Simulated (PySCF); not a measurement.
# The cost of calculations on C5H9FGe

C5H9FGe (SMILES FCC1=C[CH2][GeH2][CH2]1) has 16 atoms, and is taken here as neutral and with spin multiplicity 1. A TDDFT calculation at the PBE0/def2-SVPD level (233 basis functions) needed 39 s in PySCF, on 1 thread of an Arm Neoverse V2. Every run below took under a minute.

Neighbour distances include: Ge–C 1.98 Å, C–F 1.37 Å, C–C 1.32 to 1.51 Å, Ge–H 1.50 Å. TDDFT calculations with polarisability, computed with PySCF 2.14.0 (with in-house routines). Settings: density fitting. Each run used 1 thread of an Arm Neoverse V2.
- PBE0 (def2-SVPD, 233 functions; 6 singlets and 2 triplets; also fields on a grid): 39 s; lowest singlet excitation 6.35 eV, HOMO–LUMO gap 7.47 eV
- ωB97X (pcSseg-1, 188 functions; 1 singlet and 2 triplets): 26 s; lowest singlet excitation 7.30 eV, HOMO–LUMO gap 12.12 eV

No ratio is drawn from the two times, since the runs differ in settings.

Times are wall-clock times, each measured once on a shared host, where other jobs can slow it. Results belong to these settings; their convergence is not shown here.
